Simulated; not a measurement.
# C5H8BrF at 3 levels of theory: results, times and hardware

C5H8BrF (SMILES CCC=C(F)CBr) has 15 atoms, and is taken here as neutral and with spin multiplicity 1. A run at the CCSD(T)/def2-SVP level (156 basis functions) took 59 s, on 4 threads of an Arm Neoverse V2.

Neighbour distances: C–Br 1.98 Å, C–F 1.35 Å, C–C 1.34 to 1.53 Å, C–H 1.09 to 1.11 Å. Single points, run with an electronic-structure code. Hardware for each run: 4 threads of an Arm Neoverse V2.
- MP2 (def2-TZVPP, 346 functions; 15 frozen orbitals): 14 s; energy −2867.30957 hartree, correlation energy −1.36394 hartree
- CCSD(T) (def2-SVP, 156 functions; 15 frozen orbitals): 59 s; energy −2866.48813 hartree, correlation energy −1.19778 hartree

No cost ratio is given, since the runs differ in settings.

Another geometry was used too. Neighbour distances: C–Br 1.97 Å, C–F 1.36 Å, C–C 1.32 to 1.53 Å, C–H 1.08 to 1.09 Å. Single point, run with an electronic-structure code. Settings: def2-SVP (156 functions); no search from other starts. r²SCAN-D4 took 2.5 s on 4 threads of an Arm Neoverse V2. Result: energy −2868.62049 hartree.

The CCSD(T)/def2-SVP run was launched with `dft run input.yaml --threads 4 --pin off --max-ram 7830MiB --events-out events.jsonl --progress --plain --runs-dir runs`.

Times are wall-clock times, each measured once on a shared host, where other jobs can slow it. The times of the program are those of a development build of December 2026. Unless noted, its times include a search for a lower state from other starts. Results belong to these settings; their convergence is not shown here.
